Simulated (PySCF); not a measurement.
# What HCTH407 and PBE0 cost for C5H7ClO

C5H7ClO (SMILES CC(=O)C(C)=CCl) has 14 atoms, and is taken here as neutral and with spin multiplicity 1. A TDDFT calculation at the PBE0/def2-SVPD level (206 basis functions) finished in 22 s in PySCF, on 1 thread of an Intel Xeon 6975P-C (Granite Rapids).

Neighbour distances: C–Cl 1.71 Å, C–O 1.21 Å, C–C 1.34 to 1.51 Å, C–H 1.08 to 1.09 Å. TDDFT calculations with polarisability, computed with PySCF 2.14.0 (with in-house routines). Settings: density fitting.
- HCTH407 (cc-pVDZ, 137 functions; 1 singlet and 5 triplets; Tamm–Dancoff): 32 s on 1 thread of an Arm Neoverse V1; lowest singlet excitation 3.44 eV, HOMO–LUMO gap 3.24 eV
- PBE0 (def2-SVPD, 206 functions; 6 singlets and 2 triplets; also fields on a grid): 22 s on 1 thread of an Intel Xeon 6975P-C (Granite Rapids); lowest singlet excitation 3.81 eV, HOMO–LUMO gap 5.76 eV

No ratio is drawn from the two times, since the runs differ in hardware and settings.

Each time is the wall time of a single run on a host shared with other jobs, which makes it rough. Results belong to these settings; their convergence is not shown here.
